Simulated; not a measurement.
# What PBE and r²SCAN cost for MgTi3

The system is a crystal of composition MgTi3. A run at the r²SCAN level (4 atoms, 15×15×4 k mesh) needed 54 s, on 1 thread of an Intel Xeon 6975P-C (Granite Rapids). Every run below took under a minute.

Cell: 4 atoms, space group P-6m2, edges of 2.958, 2.958 and 9.724 Å, angles of 90°, 90° and 120°, 18.42 Å³ per atom. Single points with forces, stress and fields on a grid, computed with an electronic-structure code. Settings: no spin polarisation.

| Method | Basis | k mesh | Gap (eV) | Pressure (GPa) | Largest force (eV/Å) | Wall time | Hardware | Notes |
| --- | --- | --- | --- | --- | --- | --- | --- | --- |
| LDA | PAW (JTH), 1230 eV | 10×10×3 | none | −6.3 | 0.218 | 15 s | 2 threads, Intel Xeon Platinum 8259CL (Cascade Lake) |  |
| PBE | PAW, 420 eV | 10×10×3 | none | 0.1 | 0.003 | 3.3 s | 2 threads, Arm Neoverse V2 |  |
| r²SCAN | PAW, 500 eV | 15×15×4 | none | −0.5 | 0.066 | 54 s | 1 thread, Intel Xeon 6975P-C (Granite Rapids) | also Bader charges |

No ratio to PBE is drawn for r²SCAN, since the runs differ in hardware and settings.

The r²SCAN run was launched with `dft run input.yaml --threads 1 --pin off --max-ram 2560MiB --backend cpu --events-out ev --progress --plain --runs-dir out`.

Each time is the wall time of a single run on a shared host, where other jobs can slow it. The times of the program are those of a development build of December 2026. Results belong to these settings; their convergence is not shown here.
